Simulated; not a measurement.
# CuSiHBrCl at 2 levels of theory: results, times and hardware

CuSiHBrCl has 5 atoms, and is taken here as neutral and with spin multiplicity 1. A run at the r²SCAN-D4/def2-SVP level (104 basis functions) took 1.9 s, on 1 thread of an AMD EPYC 9R45 (Zen 5). Every run below took under ten seconds.

Neighbour distances: Cu–Br 2.30 Å, Cu–Si 2.27 Å, Cl–H 1.30 Å. No bond of normal length joins CuSiBr and HCl, which come within 2.38 Å. Single points, run with an electronic-structure code. Each run used 1 thread of an AMD EPYC 9R45 (Zen 5).

| Method | Basis | Energy (hartree) | HOMO–LUMO gap (eV) | Wall time | Notes |
| --- | --- | --- | --- | --- | --- |
| r²SCAN-D4 | def2-SVP (104 functions) | −4964.08929 | 1.02 | 1.9 s | no search from other starts |
| HF | STO-3G (55 functions) | −4905.71417 | – | 5.1 s |  |

No cost ratio is given, since the runs differ in settings.

The r²SCAN-D4/def2-SVP run was launched with `dft run input.yaml --threads 1 --pin off --max-ram 2610MiB --events-out events.jsonl --progress --plain --runs-dir runs`.

Each time is the wall time of a single run on a shared host, where other jobs can slow it. The program was a development build of December 2026, and later builds may differ in speed. Unless noted, its times include a search for a lower state from other starts. Results belong to these settings; their convergence is not shown here.
